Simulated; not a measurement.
What PBE and BCCD cost for AlGePH

AlGePH has 4 atoms, and is taken here with a charge of +1 and with spin multiplicity 3, which need not be its ground state. A run at the BCCD/cc-pVDZ level (68 basis functions) took 81 s, on 1 thread of an Arm Neoverse V1.

Neighbour distances: Ge–P 2.55 Å, Al–Ge 2.51 Å, Al–P 2.30 Å, Al–H 1.58 Å. Single points, run with an electronic-structure code. Settings: cc-pVDZ (68 functions). Hardware for each run: 1 thread of an Arm Neoverse V1.

Method            Energy (hartree)  Correlation energy (hartree)  Wall time  Notes
BLYP              −2661.09285       –                             30 s       unrestricted
PBE               −2660.41862       –                             23 s       unrestricted
r²SCAN            −2660.95315       –                             1.9 min    unrestricted; also forces
HF                −2658.28080       –                             15 s       unrestricted
B3LYP             −2661.10490       –                             23 s       unrestricted
PBE0              −2660.51750       –                             25 s       unrestricted; also forces
ωB97M-V           −2660.86992       –                             85 s       unrestricted; also forces
B2PLYP            −2660.35475       –                             22 s       24 frozen orbitals; unrestricted
RPA@PBE           −2658.65006       −0.41432                      38 s       24 frozen orbitals; unrestricted
SC-NEVPT2(10,10)  −2658.49571       –                             63 s       frozen core; restricted open-shell
BCCD              −2658.52280       −0.24200                      81 s       24 frozen orbitals; unrestricted

No ratio to PBE is drawn for the higher levels, because of different settings or searches for a lower state.

The BCCD run was launched with:
    dft run in.yaml --threads 1 --pin off --events-out ev --progress --plain --max-ram 2393MiB

Times are wall-clock times, each measured once on a shared host, where other jobs can slow it. The program was a development build of December 2026, and later builds may differ in speed. Unless noted, its times include a search for a lower state from other starts. The results hold for the settings shown, and need not be converged.
